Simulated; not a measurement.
# MnAl47N48 at 2 levels of theory: results, times and hardware

The system is a supercell of composition MnAl47N48 with a charge of +2 per cell. A run at the HSE06 level (96 atoms, 1×1×1 shifted k mesh) took 30 s, on one NVIDIA GB200 GPU and 8 threads of an Arm Neoverse V2. Every run below took under a minute.

Cell: 96 atoms, edges of 9.341, 10.787 and 9.967 Å, angles of 90°, 10.46 Å³ per atom. Single point with forces, populations and analysis of states, run with an electronic-structure code. Settings: plane waves to 420 eV with PAW; a 1×1×1 shifted k mesh; spin-polarised; symmetry off. HSE06 took 30 s on one NVIDIA GB200 GPU and 8 threads of an Arm Neoverse V2. Result: gap 2.49 eV, largest force 0.122 eV/Å, net moment 2.00 μB.

Starting cell: 96 atoms, edges of 9.341, 10.787 and 9.967 Å, angles of 90°, 10.46 Å³ per atom. Its atoms' positions may differ from those above. Relaxation of the atoms, computed with an electronic-structure code. Further output: populations. Settings: plane waves to 420 eV with PAW; a 1×1×1 shifted k mesh; no spin polarisation; symmetry off. PBEsol took 4.7 s on one NVIDIA GB200 GPU and 8 threads of an Arm Neoverse V2. Result: no gap.

The HSE06 run was launched with `dft run in.yaml --threads 8 --pin off --max-ram 118750MiB --runs-dir r --events-out ev --progress --plain --backend cuda --devices 0, --max-vram 170GiB`.

Each time is the wall time of a single run on a host shared with other jobs, which makes it rough. Other jobs may have used the GPU too. The times of the program are those of a development build of December 2026. With spin, its times can include a search for a lower state. Gaps lie between the cell's highest filled and lowest empty level on the k mesh. The 1×1×1 mesh is coarse, and a denser one would cost more. The results hold for the settings shown, and need not be converged.
